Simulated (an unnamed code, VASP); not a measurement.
# What r²SCAN cost for SrPt

The system is a crystal of composition SrPt. A relaxation of cell and atoms at the r²SCAN level (2 atoms, 5×5×5 k mesh) needed 9.7 s in the unnamed code, on 1 thread of an Arm Neoverse V2.

Starting cell: 2 atoms, space group Fm-3m, edges of 4.079 Å, angles of 60°, 24.00 Å³ per atom. Relaxation of cell and atoms, computed with the unnamed code. Settings: plane waves to 500 eV with PAW; a 5×5×5 k mesh; no spin polarisation. r²SCAN took 9.7 s on 1 thread of an Arm Neoverse V2. Result: relaxed volume 28.57 Å³/atom, gap 1.80 eV.

Starting cell: 2 atoms, space group Fm-3m, edges of 4.209 Å, angles of 60°, 26.37 Å³ per atom. Relaxation of cell and atoms, computed with VASP 6.6.1. Settings: plane waves to 600 eV with PAW (Pt, Sr_sv); a 6×6×6 k mesh; no spin polarisation; PBE. Result: relaxed volume 29.45 Å³/atom.

The r²SCAN run was launched with `dft run input.yaml --threads 1 --pin off --max-ram 2560MiB --backend cpu --events-out ev --progress --plain --runs-dir out`.

Each time is the wall time of a single run on a shared host, where other jobs can slow it. The unnamed code was a development build of December 2026, and later builds may differ in speed. Gaps are read on the k mesh, which can miss the band edges. The results hold for the settings shown, and need not be converged.
